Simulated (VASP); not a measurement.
# What PBE and HSE06 cost for FeAs

The system is a crystal of composition FeAs. A run at the HSE06 level (2 atoms, 4×4×4 k mesh) finished in 6.3 min in VASP, with 1 MPI rank on an AMD EPYC 9R14 (Zen 4).

Starting cell: 2 atoms, space group Fm-3m, edges of 3.379 Å, angles of 60°, 13.64 Å³ per atom. Relaxations of cell and atoms, computed with VASP 6.6.1. Further output: populations. Settings: plane waves to 600 eV with PAW (As, Fe); spin-polarised.

| Method | k mesh | Relaxed volume (Å³/atom) | Gap (eV) | Net moment (μB) | Wall time | Hardware |
| --- | --- | --- | --- | --- | --- | --- |
| LDA | 14×14×14 | 13.51 | none | 1.19 | 95 s | 1 MPI rank, Intel Xeon Platinum 8559C (Emerald Rapids) |
| PBE | 15×15×15 | 15.45 | none | 2.37 | 7.5 min | 1 MPI rank, Intel Xeon |
| r²SCAN | 15×15×15 | 16.06 | none | 3.12 | 12 min | 1 MPI rank, Intel Xeon |

No ratio to PBE is drawn for r²SCAN, since the runs differ in settings. The cell relaxes to 16.06 Å³ per atom with r²SCAN, against 15.45 with PBE. The time of r²SCAN includes a first step with PBE, which took 45 s.

Another cell: 2 atoms, space group Fm-3m, edges of 3.616 Å, angles of 60°, 16.72 Å³ per atom. Single point with fields on a grid, run with VASP 6.6.1. Settings: plane waves to 520 eV with PAW (As, Fe); a 4×4×4 k mesh; no spin polarisation. HSE06 took 6.3 min with 1 MPI rank on an AMD EPYC 9R14 (Zen 4). Result: no gap, pressure −16.6 GPa.

The time of HSE06 includes a first step with PBE, which took 4.2 s.

Each step of the HSE06 run was launched with `mpirun -np 1 vasp_std > vasp.out`.

Each time is the wall time of a single run on a shared host, where other jobs can slow it. The 4×4×4 mesh is coarse, and a denser one would cost more. Results belong to these settings; their convergence is not shown here.
